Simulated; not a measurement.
# How long does CCSD(T) take for AlSiNH5?

AlSiNH5 has 8 atoms, and is taken here with a charge of −1 and with spin multiplicity 1. A run at the CCSD(T)/def2-TZVPPD level (218 basis functions) took 61 s, on 2 threads of an Arm Neoverse V1. Every run below took under five minutes.

Neighbour distances include: Al–Si 2.50 Å, Si–N 1.63 Å, Si–H 1.54 Å, Al–H 1.62 to 1.63 Å. Single points, computed with an electronic-structure code. Settings: def2-TZVPPD (218 functions). Each run used 2 threads of an Arm Neoverse V1.
- PBE-D4: 2.8 s; energy −589.38943 hartree
- r²SCAN-D4: 5.5 s; energy −589.65576 hartree
- B3LYP-D4: 3.9 s; energy −589.80730 hartree
- PBE0-D4: 3.5 s; energy −589.43905 hartree, HOMO–LUMO gap 5.30 eV
- ωB97M-V: 13 s; energy −589.66932 hartree
- CCSD(T) (11 frozen orbitals): 61 s; energy −588.75078 hartree, correlation energy −0.50655 hartree

With matching settings and hardware, r²SCAN-D4 took about 2.0 times as long as PBE-D4, ωB97M-V about 4.6 times and CCSD(T) about 22 times.

The CCSD(T) run was launched with `dft run in.yaml --threads 2 --pin off --events-out ev --progress --plain --max-ram 4352MiB`.

Each time is the wall time of a single run on a shared host, where other jobs can slow it. The times of the program are those of a development build of December 2026. Unless noted, its times include a search for a lower state from other starts. The results hold for the settings shown, and need not be converged.
